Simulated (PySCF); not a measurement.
# C10H10Pb at 2 levels of theory: results, times and hardware

C10H10Pb has 21 atoms, and is taken here as neutral and with spin multiplicity 1. A run at the TPSSh level (216 basis functions) needed 30 s in PySCF, on 4 threads of an Arm Neoverse V2, building on an earlier run. Every run below took under a minute.

Neighbour distances: C–C 1.42 Å, C–H 1.09 Å. No bond of normal length joins Pb, C5H5 and C5H5, which come within 2.79 Å. Single points with forces, run with PySCF 2.14.0. Settings: Pb def2-SVP with ECP60, C def2-SVP, H def2-SVP (216 functions); density fitting; started from an earlier run. Hardware for each run: 4 threads of an Arm Neoverse V2.

| Method | Energy (hartree) | HOMO–LUMO gap (eV) | Wall time |
| --- | --- | --- | --- |
| HF | −576.00482 | 9.71 | 8.8 s |
| TPSSh | −579.65442 | 4.35 | 30 s |

No cost ratio is given, because of a start from an earlier run.

The TPSSh run was launched with `OMP_NUM_THREADS=4 python run.py`.

Each time is the wall time of a single run on a shared host, where other jobs can slow it. The results hold for the settings shown, and need not be converged.
